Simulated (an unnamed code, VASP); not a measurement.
# Timings for WMo2S6: PBE, r²SCAN and more

The system is a crystal of composition WMo2S6. A run at the r²SCAN level (9 atoms, 12×12×2 k mesh) finished in 15 min in VASP, with 1 MPI rank on an Intel Xeon.

Cell: 9 atoms, space group P-3m1, edges of 3.196, 3.196 and 20.140 Å, angles of 90°, 90° and 120°, 19.79 Å³ per atom. Single points with forces and stress, computed with VASP 6.6.1. Settings: a 12×12×2 k mesh; no spin polarisation.
- PBE (plane waves to 500 eV with PAW (Mo_sv, S, W_sv)): 4.4 min with 1 MPI rank on an Intel Xeon; no gap, pressure −0.1 GPa, largest force 0.009 eV/Å
- PBEsol (plane waves to 500 eV with PAW (Mo_sv, S, W_sv)): 4.3 min with 1 MPI rank on an AMD EPYC (Zen 5); no gap, pressure −4.3 GPa, largest force 0.286 eV/Å
- r²SCAN (plane waves to 550 eV with PAW (Mo_sv, S, W_sv)): 15 min with 1 MPI rank on an Intel Xeon; no gap, pressure −1.3 GPa, largest force 0.318 eV/Å

No ratio to PBE is drawn for r²SCAN, since the runs differ in settings. The time of r²SCAN includes a first step with PBE, which took 5.2 min.

Starting cell: 9 atoms, space group P-3m1, edges of 7.458, 7.458 and 3.023 Å, angles of 90°, 90° and 120°, 16.18 Å³ per atom. Relaxation of cell and atoms, run with the unnamed code. Further output: fields on a grid. Settings: plane waves to 500 eV with PAW; a 6×6×8 k mesh; no spin polarisation; r²SCAN+rVV10. Result: relaxed volume 16.56 Å³/atom, no gap.

Each step of the r²SCAN run was launched with `mpirun -np 1 vasp_std > vasp.out`.

Each time is the wall time of a single run on a host shared with other jobs, which makes it rough. The unnamed code was a development build of December 2026. Results belong to these settings; their convergence is not shown here.
